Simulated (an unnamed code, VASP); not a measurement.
# The cost of calculations on MgPb2S3

The system is a crystal of composition MgPb2S3. A relaxation of cell and atoms at the r²SCAN+rVV10 level (6 atoms, 4×4×6 k mesh) finished in 1.7 h in VASP, with 1 MPI rank on an AMD EPYC (Zen 5).

Starting cell: 6 atoms, space group Cmmm, edges of 6.242, 6.242 and 4.605 Å, angles of 90°, 90° and 111.9°, 27.75 Å³ per atom. Relaxation of cell and atoms, run with VASP 6.6.1. Settings: plane waves to 660 eV with PAW (Mg, Pb_d, S); a 4×4×6 k mesh; no spin polarisation. r²SCAN+rVV10 took 1.7 h with 1 MPI rank on an AMD EPYC (Zen 5). Result: relaxed volume 28.65 Å³/atom, no gap.

The time of r²SCAN+rVV10 includes a first relaxation with PBE, which took 23 min.

Starting cell: 6 atoms, edges of 6.259, 6.211 and 4.601 Å, angles of 91.1°, 88.9° and 111.4°, 27.75 Å³ per atom. Relaxation of cell and atoms, computed with the unnamed code. Settings: plane waves to 420 eV with PAW; a 4×4×4 k mesh; no spin polarisation; PBEsol. Result: relaxed volume 25.43 Å³/atom, gap 1.22 eV.

Each step of the r²SCAN+rVV10 run was launched with `mpirun -np 1 vasp_std > vasp.out`.

Times are wall-clock times, each measured once on a shared host, where other jobs can slow it. Gaps are read on the k mesh, which can miss the band edges. Results belong to these settings; their convergence is not shown here.
